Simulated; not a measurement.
Timings for C2H7GeIn: HF and r²SCAN

C2H7GeIn (SMILES C[CH]([GeH3])[In]) has 11 atoms, and is taken here as neutral and with spin multiplicity 1. A run at the r²SCAN-D4/def2-SVP level (121 basis functions) took 6.0 s, on 2 threads of an Intel Xeon at 2.5 GHz (Skylake/Cascade Lake). Every run below took under ten seconds.

Neighbour distances include: In–C 2.37 Å, Ge–C 1.97 Å, C–C 1.54 Å, Ge–H 1.51 to 1.53 Å. Single points, computed with an electronic-structure code. Each run used 2 threads of an Intel Xeon at 2.5 GHz (Skylake/Cascade Lake).

Method     Basis                     Energy (hartree)  Wall time  Notes
r²SCAN-D4  def2-SVP (121 functions)  −2347.22718       6.0 s      no search from other starts; core potential
HF         STO-3G (62 functions)     −7813.47897       3.3 s

No ratio is drawn from the two times, since the runs differ in settings.

The r²SCAN-D4/def2-SVP run was launched with:
    dft run input.yaml --threads 2 --pin off --max-ram 4350MiB --events-out events.jsonl --progress --plain --runs-dir runs

Times are wall-clock times, each measured once on a shared host, where other jobs can slow it. The program was a development build of December 2026, and later builds may differ in speed. Unless noted, its times include a search for a lower state from other starts. The results hold for the settings shown, and need not be converged.
